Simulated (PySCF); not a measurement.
# What PBE0 and B3LYP cost for C8H14

C8H14 (SMILES CCC1CCC2CC12) has 22 atoms, and is taken here as neutral and with spin multiplicity 1. An NMR calculation at the B3LYP/pcSseg-1 level (206 basis functions) took 29 s in PySCF, on 1 thread of an Intel Xeon Platinum 8581C (Emerald Rapids). Every run below took under five minutes.

Neighbour distances: C–C 1.50 to 1.54 Å, C–H 1.08 to 1.10 Å. NMR calculation, run with PySCF 2.14.0 (with in-house routines). Settings: pcSseg-1 (206 functions); density fitting; continuum solvent, dichloromethane. B3LYP took 29 s on 1 thread of an Intel Xeon Platinum 8581C (Emerald Rapids). Result: mean C shielding 152.2 ppm, mean H shielding 30.46 ppm, HOMO–LUMO gap 8.60 eV.

Neighbour distances: C–C 1.50 to 1.54 Å, C–H 1.08 to 1.10 Å. NMR calculation with field gradients, run with PySCF 2.14.0 (with in-house routines). Settings: pcSseg-1 (206 functions); density fitting. PBE0 took 1.7 min on 1 thread of an Intel Xeon at 2.5 GHz. Result: mean C shielding 154.5 ppm, mean H shielding 30.46 ppm, HOMO–LUMO gap 9.15 eV.

Times are wall-clock times, each measured once on a host shared with other jobs, which makes it rough. The results hold for the settings shown, and need not be converged.
